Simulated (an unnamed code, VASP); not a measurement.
# The cost of calculations on TlSb2As

The system is a crystal of composition TlSb2As. A relaxation of cell and atoms at the r²SCAN+rVV10 level (4 atoms, 6×6×6 k mesh) needed 69 min in VASP, with 1 MPI rank on an Intel Xeon.

Starting cell: 4 atoms, space group R-3m, edges of 7.344 Å, angles of 33.2°, 26.44 Å³ per atom. Relaxation of cell and atoms, run with VASP 6.6.1. Settings: plane waves to 550 eV with PAW (As, Sb, Tl_d); a 6×6×6 k mesh; no spin polarisation. r²SCAN+rVV10 took 69 min with 1 MPI rank on an Intel Xeon. Result: relaxed volume 26.84 Å³/atom, no gap.

The time of r²SCAN+rVV10 includes a first relaxation with PBE, which took 10 min.

Starting cell: 8 atoms, space group P1, edges of 14.638, 7.361 and 7.332 Å, angles of 33.4°, 33.8° and 33.3°, 26.81 Å³ per atom. Relaxation of cell and atoms, computed with the unnamed code. Settings: plane waves to 420 eV with PAW; a 4×6×6 k mesh; no spin polarisation; PBEsol. Result: relaxed volume 26.60 Å³/atom, no gap.

Each step of the r²SCAN+rVV10 run was launched with `mpirun -np 1 vasp_std > vasp.out`.

Times are wall-clock times, each measured once on a shared host, where other jobs can slow it. The unnamed code was a development build of December 2026. The results hold for the settings shown, and need not be converged.
